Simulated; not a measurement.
# What PBE and PBE0 cost for TeO2F2

TeO2F2 has 5 atoms, and is taken here with a charge of +1 and with spin multiplicity 2. A run at the PBE0-D4/def2-TZVP level (174 basis functions) finished in 9.0 s, on 4 threads of an Arm Neoverse V2, building on an earlier run. Every run below took under a minute.

Neighbour distances: Te–F 1.91 Å, Te–O 1.81 Å. Single points, run with an electronic-structure code. Settings: def2-TZVP (174 functions); unrestricted; no search from other starts; core potential; started from an earlier run. Hardware for each run: 4 threads of an Arm Neoverse V2.
- PBE-D4: 6.0 s; energy −617.46608 hartree
- r²SCAN-D4: 15 s; energy −617.73722 hartree
- PBE0-D4: 9.0 s; energy −617.42532 hartree

No ratio to PBE-D4 is drawn for r²SCAN-D4 or PBE0-D4, because of a start from an earlier run.

The PBE0-D4 run was launched with `dft run in.yaml --threads 4 --pin off --events-out ev --progress --plain --max-ram 3916MiB`.

Times are wall-clock times, each measured once on a shared host, where other jobs can slow it. The program was a development build of December 2026, and later builds may differ in speed. Results belong to these settings; their convergence is not shown here.
